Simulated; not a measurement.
# Timings for C3HOSe: HF and r²SCAN

C3HOSe (SMILES OC#C[C]=[Se]) has 6 atoms, and is taken here as neutral and with spin multiplicity 2. A run at the r²SCAN-D4/def2-SVP level (93 basis functions) took 5.1 s, on 2 threads of an Intel Xeon at 2.5 GHz (Skylake/Cascade Lake).

Neighbour distances: C–Se 1.70 Å, C–O 1.28 Å, C–C 1.26 to 1.29 Å, O–H 0.98 Å. Single points, run with an electronic-structure code. Settings: unrestricted. Hardware for each run: 2 threads of an Intel Xeon at 2.5 GHz (Skylake/Cascade Lake).

| Method | Basis | Energy (hartree) | Wall time | Notes |
| --- | --- | --- | --- | --- |
| r²SCAN-D4 | def2-SVP (93 functions) | −2591.01484 | 5.1 s | no search from other starts |
| HF | STO-3G (39 functions) | −2560.03196 | 3.9 s |  |

No ratio is drawn from the two times, since the runs differ in settings. ⟨S²⟩ of the unrestricted determinant reaches 1.79, against 0.75 for a pure spin state.

The r²SCAN-D4/def2-SVP run was launched with `dft run input.yaml --threads 2 --pin off --max-ram 4350MiB --events-out events.jsonl --progress --plain --runs-dir runs`.

Each time is the wall time of a single run on a host shared with other jobs, which makes it rough. The times of the program are those of a development build of December 2026. Unless noted, its times include a search for a lower state from other starts. Results belong to these settings; their convergence is not shown here.
